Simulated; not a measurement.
# Timings for CH4AlCl: r²SCAN and PBE0

CH4AlCl has 7 atoms, and is taken here as neutral and with spin multiplicity 1. A geometry optimisation at the PBE0-D4/def2-SVP level (70 basis functions) took 51 s, on 1 thread of an Arm Neoverse V1. Every run below took under a minute.

Neighbour distances at the start: Al–C 1.99 Å, Cl–H 1.34 Å, C–H 1.11 Å. No bond of normal length joins CH3Al and HCl, which come within 2.76 Å. Geometry optimisation, run with an electronic-structure code. Settings: def2-SVP (70 functions). PBE0-D4 took 51 s on 1 thread of an Arm Neoverse V1. Result: energy −742.54293 hartree, dipole 1.57 D.

Neighbour distances at the start: Al–C 1.99 Å, Cl–H 1.34 Å, C–H 1.10 Å. No bond of normal length joins CH3Al and HCl, which come within 2.75 Å. Geometry optimisation, run with an electronic-structure code. Settings: 6-31G* (61 functions). r²SCAN took 56 s on 1 thread of an Intel Xeon Platinum 8259CL (Cascade Lake). Result: energy −742.98051 hartree, dipole 4.47 D.

The PBE0-D4/def2-SVP run was launched with `dft run input.yaml --threads 1 --pin off --max-ram 2048MiB --backend cpu --events-out ev --progress --plain --runs-dir out`.

Each time is the wall time of a single run on a shared host, where other jobs can slow it. The program was a development build of December 2026, and later builds may differ in speed. Unless noted, its times include a search for a lower state from other starts. Results belong to these settings; their convergence is not shown here.
